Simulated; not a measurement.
# What HF and r²SCAN cost for CH4AlClSi

CH4AlClSi (SMILES [CH3][Al]([SiH])[Cl]) has 8 atoms, and is taken here as neutral and with spin multiplicity 1. A run at the r²SCAN-D4/def2-SVP level (88 basis functions) needed 6.3 s, on 1 thread of an AMD EPYC (Zen 3). Every run below took under ten seconds.

Neighbour distances include: Al–Cl 2.09 Å, Al–Si 2.39 Å, Al–C 2.02 Å, Si–H 1.52 Å. Single points, computed with an electronic-structure code. Each run used 1 thread of an AMD EPYC (Zen 3).

| Method | Basis | Energy (hartree) | Wall time | Notes |
| --- | --- | --- | --- | --- |
| r²SCAN-D4 | def2-SVP (88 functions) | −1032.18433 | 6.3 s | no search from other starts |
| HF | STO-3G (36 functions) | −1018.95967 | 0.92 s |  |

No ratio is drawn from the two times, since the runs differ in settings.

The r²SCAN-D4/def2-SVP run was launched with `dft run input.yaml --threads 1 --pin off --max-ram 2610MiB --events-out events.jsonl --progress --plain --runs-dir runs`.

Times are wall-clock times, each measured once on a host shared with other jobs, which makes it rough. The program was a development build of December 2026, and later builds may differ in speed. Unless noted, its times include a search for a lower state from other starts. Results belong to these settings; their convergence is not shown here.
